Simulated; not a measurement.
# C6H14O2: results and run times by method

C6H14O2 (SMILES CCOC(C)OCC) has 22 atoms, and is taken here as neutral and with spin multiplicity 1. A run at the CCSD(T)/cc-pVDZ level (174 basis functions) needed 2.5 min, on 4 threads of an Arm Neoverse V1.

Neighbour distances: C–O 1.39 to 1.42 Å, C–C 1.51 Å, C–H 1.09 to 1.10 Å. Single points, computed with an electronic-structure code. Each one ran with 4 threads of an Arm Neoverse V1.

| Method | Basis | Energy (hartree) | Dipole (D) | Wall time | Notes |
| --- | --- | --- | --- | --- | --- |
| PBE-D4 | def2-TZVPP | −387.17732 | 1.60 | 9.8 s | also forces |
| r²SCAN-D4 | def2-TZVPP | −387.43917 | 1.66 | 16 s | also forces |
| B3LYP-D4 | def2-TZVPP | −387.69712 | 1.76 | 25 s | also forces |
| PBE0-D4 | def2-TZVPP | −387.21761 | 1.74 | 25 s | also forces |
| ωB97M-V | def2-TZVPP | −387.47665 | 1.78 | 46 s | also forces |
| B2PLYP | def2-TZVPP | −387.33113 | – | 31 s |  |
| MP2 | cc-pVTZ-DK (428 functions) | −386.93160 | – | 22 s | scalar-relativistic |
| CCSD(T) | cc-pVDZ (174 functions) | −386.45639 | – | 2.5 min |  |

With matching settings and hardware, r²SCAN-D4/def2-TZVPP took about 1.6 times as long as PBE-D4/def2-TZVPP, and ωB97M-V/def2-TZVPP about 4.7 times. No ratio to PBE-D4/def2-TZVPP is drawn for the other higher levels, because of different settings or possibly different loads on the hosts.

The CCSD(T)/cc-pVDZ run was launched with `dft run input.yaml --threads 4 --pin off --max-ram 11264MiB --backend cpu --events-out ev --progress --plain --runs-dir out`.

Times are wall-clock times, each measured once on a host shared with other jobs, which makes it rough. The program was a development build of December 2026, and later builds may differ in speed. Unless noted, its times include a search for a lower state from other starts. Results belong to these settings; their convergence is not shown here.
